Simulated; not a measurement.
# In2Ga2P4: results and run times by method

In2Ga2P4 has 8 atoms, and is taken here as neutral and with spin multiplicity 1. A run at the RPA@PBE/def2-SVP level (188 basis functions) needed 14 s, on 4 threads of an Arm Neoverse V1, building on an earlier run. Every run below took under a minute.

Neighbour distances: In–P 2.73 to 3.10 Å, Ga–P 2.59 to 2.72 Å, P–P 2.22 to 2.29 Å. Single points, computed with an electronic-structure code. Settings: no search from other starts; core potential; started from an earlier run. Each run used 4 threads of an Arm Neoverse V1.

| Method | Basis | Energy (hartree) | Correlation energy (hartree) | HOMO–LUMO gap (eV) | Wall time | Notes |
| --- | --- | --- | --- | --- | --- | --- |
| PBE-D4 | def2-SVP (188 functions) | −5593.50243 | – | 1.32 | 5.5 s |  |
| r²SCAN-D4 | def2-TZVP (344 functions) | −5595.64811 | – | 1.51 | 32 s |  |
| PBE0-D4 | def2-SVP (188 functions) | −5593.66013 | – | 2.63 | 11 s |  |
| B2PLYP | def2-TZVP (344 functions) | −5593.97334 | – | – | 54 s | 46 frozen orbitals |
| MP2 | def2-SVP (188 functions) | −5588.07803 | −1.04649 | – | 9.5 s | 46 frozen orbitals |
| RPA@PBE | def2-SVP (188 functions) | −5588.51568 | −1.59769 | – | 14 s | 46 frozen orbitals |

No ratio to PBE-D4/def2-SVP is drawn for the higher levels, because of different settings or a start from an earlier run.

The RPA@PBE/def2-SVP run was launched with `dft run in.yaml --threads 4 --pin off --events-out ev --progress --plain --max-ram 4787MiB`.

Times are wall-clock times, each measured once on a shared host, where other jobs can slow it. The program was a development build of December 2026, and later builds may differ in speed. The results hold for the settings shown, and need not be converged.
